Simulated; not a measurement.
# What PBE and CCSD(T) cost for C3

C3 has 3 atoms, and is taken here with a charge of +1 and with spin multiplicity 4, which need not be its ground state. A run at the CCSD(T)/def2-TZVPP level (93 basis functions) needed 2.2 s, on 4 threads of an Arm Neoverse V2, building on an earlier run. Every run below took under ten seconds.

Neighbour distances: C–C 1.27 Å. Single points, computed with an electronic-structure code. Settings: unrestricted; started from an earlier run. Hardware for each run: 4 threads of an Arm Neoverse V2.

| Method | Basis | Energy (hartree) | Correlation energy (hartree) | Wall time | Notes |
| --- | --- | --- | --- | --- | --- |
| BLYP-D4 | def2-TZVP (93 functions) | −113.57317 | – | 1.5 s | no search from other starts |
| PBE-D4 | def2-TZVP (93 functions) | −113.44757 | – | 1.5 s | no search from other starts |
| B97M-V | def2-TZVP (93 functions) | −113.59811 | – | 6.5 s | no search from other starts |
| r²SCAN-D4 | def2-TZVP (93 functions) | −113.53850 | – | 6.5 s | no search from other starts |
| HF | def2-TZVP (93 functions) | −112.99640 | – | 0.55 s | no search from other starts |
| BHLYP-D4 | def2-TZVP (93 functions) | −113.52993 | – | 1.8 s | no search from other starts |
| PBE0-D4 | def2-TZVP (93 functions) | −113.44926 | – | 6.5 s |  |
| r²SCAN0-D4 | def2-TZVP (93 functions) | −113.52020 | – | 7.0 s | no search from other starts |
| MP2 | def2-TZVP (93 functions) | −113.26809 | −0.27168 | 0.80 s | 3 frozen orbitals; no search from other starts |
| RPA@PBE | def2-TZVP (93 functions) | −113.50963 | −0.55816 | 2.6 s | 3 frozen orbitals; no search from other starts |
| CCSD(T) | def2-TZVPP (93 functions) | −113.33719 | −0.34078 | 2.2 s | 3 frozen orbitals; no search from other starts |

No ratio to PBE-D4/def2-TZVP is drawn for the higher levels, because of different settings or a start from an earlier run. ⟨S²⟩ of the unrestricted determinant reaches 4.29, against 3.75 for a pure spin state. The T1 diagnostic reaches 0.077, so coupled cluster is less dependable here than usual.

The CCSD(T)/def2-TZVPP run was launched with `dft run in.yaml --threads 4 --pin off --events-out ev --progress --plain --max-ram 3916MiB`.

Each time is the wall time of a single run on a host shared with other jobs, which makes it rough. The program was a development build of December 2026, and later builds may differ in speed. Unless noted, its times include a search for a lower state from other starts. The results hold for the settings shown, and need not be converged.
